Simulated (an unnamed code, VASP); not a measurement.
What PBE and r²SCAN cost for RhSi2P3O13

The system is a periodic cell of composition RhSi2P3O13. A run at the r²SCAN level (38 atoms, 3×3×3 k mesh) took 2.7 min in the unnamed code, on 1 thread of an Intel Xeon Platinum 8259CL (Cascade Lake).

Cell: 38 atoms, space group P321, edges of 8.221, 8.221 and 8.842 Å, angles of 90°, 90° and 120°, 13.62 Å³ per atom. Single points with forces, stress, populations and field gradients, computed with the unnamed code. Settings: a 3×3×3 k mesh; no spin polarisation. Hardware for each run: 1 thread of an Intel Xeon Platinum 8259CL (Cascade Lake).

Method  Basis        Gap (eV)  Pressure (GPa)  Largest force (eV/Å)  Wall time
PBE     PAW, 420 eV  2.05      0.1             0.236                 86 s
r²SCAN  PAW, 500 eV  2.57      −5.2            0.526                 2.7 min

No ratio is drawn from the two times, since the runs differ in settings.

The cell is the same as above. Single point with forces, stress and field gradients, run with VASP 6.6.1. Settings: plane waves to 580 eV with PAW (O, P, Rh_pv, Si); a 3×3×3 k mesh; no spin polarisation; r²SCAN on one NVIDIA H100 GPU and 4 MPI ranks on an AMD EPYC 7R13 (Zen 3). Result: gap 2.55 eV, pressure −6.0 GPa, largest force 0.648 eV/Å.

The forces show that the atoms are well away from equilibrium.

The r²SCAN (unnamed code) run was launched with:
    dft run input.yaml --threads 1 --pin off --max-ram 2560MiB --backend cpu --events-out ev --progress --plain --runs-dir out

Times are wall-clock times, each measured once on a host shared with other jobs, which makes it rough. The times of the unnamed code are those of a development build of December 2026. Gaps are read on the k mesh, which can miss the band edges. Results belong to these settings; their convergence is not shown here.
